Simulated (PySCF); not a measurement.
# Timings for CH11B2NP2: OLYP and PBE0

CH11B2NP2 has 17 atoms, and is taken here as neutral and with spin multiplicity 1. An NMR calculation at the PBE0/pcSseg-1 level (171 basis functions) finished in 33 s in PySCF, on 1 thread of an Arm Neoverse N1. Every run below took under five minutes.

Neighbour distances include: P–P 2.67 Å, B–P 1.95 to 1.99 Å, C–N 1.45 Å, B–N 1.49 Å. NMR calculations with field gradients, computed with PySCF 2.14.0 (with in-house routines). Settings: density fitting. Hardware for each run: 1 thread of an Arm Neoverse N1.

| Method | Basis | Mean C shielding (ppm) | Mean H shielding (ppm) | HOMO–LUMO gap (eV) | Wall time | Notes |
| --- | --- | --- | --- | --- | --- | --- |
| OLYP | def2-SVPD (216 functions) | 156.1 | 29.07 | 3.45 | 79 s | also a triplet excitation and fields on a grid |
| PBE0 | pcSseg-1 (171 functions) | 150.7 | 29.03 | 5.64 | 33 s |  |

No ratio is drawn from the two times, since the runs differ in settings.

Each time is the wall time of a single run on a shared host, where other jobs can slow it. The results hold for the settings shown, and need not be converged.
